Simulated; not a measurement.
Timings for RuSi: PBE, CCSDT(Q) and more

RuSi has 2 atoms, and is taken here with a charge of +1 and with spin multiplicity 2. A run at the CCSDT(Q)/def2-TZVPP level (98 basis functions) needed 2.2 min, on one NVIDIA H100 GPU and 2 threads of an AMD EPYC 7R13 (Zen 3). Every run below took under five minutes.

Neighbour distances: Ru–Si 2.05 Å. Single points, run with an electronic-structure code. Settings: core potential.

Method    Basis                      Energy (hartree)  Correlation energy (hartree)  Wall time  Hardware                                            Notes
PBE       def2-TZVPP (98 functions)  −383.93971        –                             35 s       1 × NVIDIA H100 + 2 threads, AMD EPYC 7R13 (Zen 3)  unrestricted
B97M-V    def2-TZVPP (98 functions)  −383.96802        –                             31 s       1 × NVIDIA H100 + 2 threads, AMD EPYC 7R13 (Zen 3)  unrestricted
r²SCAN    def2-TZVPP (98 functions)  −384.06182        –                             21 s       1 × NVIDIA H100 + 2 threads, AMD EPYC 7R13 (Zen 3)  unrestricted
HF        def2-TZVPP (98 functions)  −382.75756        –                             21 s       1 thread, AMD EPYC 7R13 (Zen 3)                     unrestricted
B3LYP     def2-TZVPP (98 functions)  −384.10445        –                             14 s       1 × NVIDIA H100 + 2 threads, AMD EPYC 7R13 (Zen 3)  unrestricted
PBE0      def2-TZVPP (98 functions)  −383.91596        –                             12 s       1 × NVIDIA H100 + 2 threads, AMD EPYC 7R13 (Zen 3)  unrestricted
ωB97M-V   def2-TZVPP (98 functions)  −383.94606        –                             18 s       1 × NVIDIA H100 + 2 threads, AMD EPYC 7R13 (Zen 3)  unrestricted
B2PLYP    def2-TZVPP (98 functions)  −383.75699        –                             24 s       1 × NVIDIA H100 + 2 threads, AMD EPYC 7R13 (Zen 3)  9 frozen orbitals; unrestricted
MP2       def2-SVP (49 functions)    −383.05749        −0.47450                      4.2 s      1 thread, Arm Neoverse V1                           5 frozen orbitals; restricted open-shell
RPA@PBE   def2-TZVPP (98 functions)  −383.26229        −0.56676                      29 s       1 × NVIDIA H100 + 2 threads, AMD EPYC 7R13 (Zen 3)  9 frozen orbitals; unrestricted
CCSD(T)   def2-TZVPP (98 functions)  −383.12226        −0.41041                      46 s       1 × NVIDIA H100 + 2 threads, AMD EPYC 7R13 (Zen 3)  9 frozen orbitals; restricted open-shell
CCSDT(Q)  def2-TZVPP (98 functions)  −383.12574        −0.41389                      2.2 min    1 × NVIDIA H100 + 2 threads, AMD EPYC 7R13 (Zen 3)  9 frozen orbitals; restricted open-shell

No ratio to PBE/def2-TZVPP is drawn for the higher levels, because of different hardware or settings or searches for a lower state. ⟨S²⟩ of the unrestricted determinant reaches 2.20, against 0.75 for a pure spin state. CCSDT(Q)/def2-TZVPP lies 3.48 millihartree below CCSD(T)/def2-TZVPP. The T1 diagnostic reaches 0.059, so coupled cluster is less dependable here than usual. A busy host probably lengthened the runs of B3LYP/def2-TZVPP, PBE0/def2-TZVPP and ωB97M-V/def2-TZVPP.

The CCSDT(Q)/def2-TZVPP run was launched with:
    dft run in.yaml --threads 2 --pin off --events-out ev --progress --plain --max-ram 24576MiB --backend cuda --devices 0, --max-vram 18GiB

Each time is the wall time of a single run on a shared host, where other jobs can slow it. Other jobs may have used the GPU too. The program was a development build of December 2026, and later builds may differ in speed. Unless noted, its times include a search for a lower state from other starts. The results hold for the settings shown, and need not be converged.
